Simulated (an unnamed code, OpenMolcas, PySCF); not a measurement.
# The cost of calculations on SiH3S

SiH3S has 5 atoms, and is taken here with a charge of +1 and with spin multiplicity 1. A run at the CCSDT(Q)/cc-pVDZ level (51 basis functions) took 18 s in the unnamed code, on 1 thread of an Intel Xeon Platinum 8488C (Sapphire Rapids).

Neighbour distances: Si–S 2.12 Å, Si–H 1.48 to 1.49 Å. Single points, run with the unnamed code. Settings: cc-pVDZ (51 functions). Hardware for each run: 1 thread of an Intel Xeon Platinum 8488C (Sapphire Rapids).

| Method | Energy (hartree) | Correlation energy (hartree) | Wall time | Notes |
| --- | --- | --- | --- | --- |
| PBE | −688.76394 | – | 7.0 s | unrestricted |
| r²SCAN | −689.03276 | – | 21 s | unrestricted |
| HF | −687.86131 | – | 1.9 s | unrestricted |
| B3LYP | −689.12902 | – | 6.5 s | unrestricted |
| PBE0 | −688.82324 | – | 12 s | unrestricted |
| ωB97M-V | −689.02584 | – | 27 s | unrestricted |
| B2PLYP | −688.81654 | – | 8.5 s | 10 frozen orbitals; unrestricted |
| MP2 | −688.01838 | −0.21561 | 1.1 s | no frozen orbitals |
| RPA@PBE | −688.22864 | −0.41218 | 17 s | 10 frozen orbitals; unrestricted |
| CCSD(T) | −688.06652 | −0.26375 | 4.7 s | 10 frozen orbitals |
| CCSDT(Q) | −688.07468 | −0.27190 | 18 s | 10 frozen orbitals |

With matching settings and hardware, CCSD(T) took about 4.3 times as long as MP2, and CCSDT(Q) about 17 times. No ratio to MP2 is drawn for RPA@PBE, since the runs differ in settings. ⟨S²⟩ of the unrestricted determinant reaches 1.02, against 0.00 for a pure spin state. CCSDT(Q) lies 8.16 millihartree below CCSD(T).

Another geometry was used too. Neighbour distances: Si–S 2.12 Å, Si–H 1.46 Å. Single points, computed with OpenMolcas 26.06. Settings: STO-3G (21 functions). Hardware for each run: 1 thread of an Arm Neoverse V1.

| Method | Energy (hartree) | Correlation energy (hartree) | HOMO–LUMO gap (eV) | Notes |
| --- | --- | --- | --- | --- |
| PBE | −681.01820 | – | 1.36 |  |
| r²SCAN | −681.32624 | – | 0.95 |  |
| HF | −680.23119 | – | 10.01 |  |
| B3LYP | −681.37780 | – | 0.88 |  |
| B2PLYP | −681.07371 | – | – | 10 frozen orbitals |
| MP2 | −680.28717 | −0.05597 | – | 10 frozen orbitals |
| CISD | −680.31471 | −0.08352 | – | 10 frozen orbitals |
| CCSD(T) | −680.32968 | −0.09849 | – | 10 frozen orbitals |

MP2 gives 57 % of the correlation energy of CCSD(T).

Another geometry was used too. Neighbour distances: Si–S 2.14 Å, Si–H 1.49 to 1.50 Å. Single points, computed with PySCF 2.14.0 (with in-house routines). Settings: ma-def2-TZVP (100 functions). Each one ran with 1 thread of an Intel Xeon Platinum 8488C (Sapphire Rapids).

| Method | Energy (hartree) | Correlation energy (hartree) | HOMO–LUMO gap (eV) | Notes |
| --- | --- | --- | --- | --- |
| HF | −687.82740 | – | 8.49 | density fitting |
| M06-2X | −689.02544 | – | 3.70 | density fitting |
| MP2 | −688.07440 | −0.24697 | – | 10 frozen orbitals |
| CCSD(T) | −688.14551 | −0.31808 | – | 10 frozen orbitals |

No ratio to HF is drawn for M06-2X, MP2 or CCSD(T), since the runs differ in settings. MP2 gives 78 % of the correlation energy of CCSD(T).

The CCSDT(Q)/cc-pVDZ run was launched with `dft run in.yaml --threads 1 --pin off --events-out ev --progress --plain --max-ram 2393MiB`.

Each time is the wall time of a single run on a shared host, where other jobs can slow it. The times of the unnamed code are those of a development build of December 2026. Unless noted, its times include a search for a lower state from other starts. Results belong to these settings; their convergence is not shown here.
